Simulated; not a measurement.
The cost of calculations on Sn25O48

The system is a supercell of composition Sn25O48 with a charge of +3 per cell. A run at the r²SCAN level (73 atoms, 1×1×1 shifted k mesh) needed 26 s, on one NVIDIA H100 GPU and 4 threads of an AMD EPYC 7R13 (Zen 3).

Cell: 73 atoms, edges of 9.538, 9.538 and 9.636 Å, angles of 90°, 12.01 Å³ per atom. Single point with forces, populations and analysis of states, computed with an electronic-structure code. Settings: plane waves to 500 eV with PAW; a 1×1×1 shifted k mesh; spin-polarised; symmetry off. r²SCAN took 26 s on one NVIDIA H100 GPU and 4 threads of an AMD EPYC 7R13 (Zen 3). Result: gap 0.06 eV, largest force 0.231 eV/Å, net moment 0.91 μB.

Starting cell: 73 atoms, edges of 9.538, 9.538 and 9.636 Å, angles of 90°, 12.01 Å³ per atom. Its atoms' positions may differ from those above. Relaxation of the atoms, run with an electronic-structure code. Further output: populations. Settings: plane waves to 420 eV with PAW; a 1×1×1 shifted k mesh; spin-polarised; symmetry off. PBEsol took 84 s on one NVIDIA H100 GPU and 4 threads of an AMD EPYC 7R13 (Zen 3). Result: no gap.

The r²SCAN run was launched with:
    dft run in.yaml --threads 4 --pin off --max-ram 61750MiB --runs-dir r --events-out ev --progress --plain --backend cuda --devices 0, --max-vram 37GiB

Times are wall-clock times, each measured once on a host shared with other jobs, which makes it rough. Other jobs may have used the GPU too. The times of the program are those of a development build of December 2026. With spin, its times can include a search for a lower state. Gaps lie between the cell's highest filled and lowest empty level on the k mesh. The 1×1×1 mesh is coarse, and a denser one would cost more. Some runs may not have reached the lowest state. The results hold for the settings shown, and need not be converged.
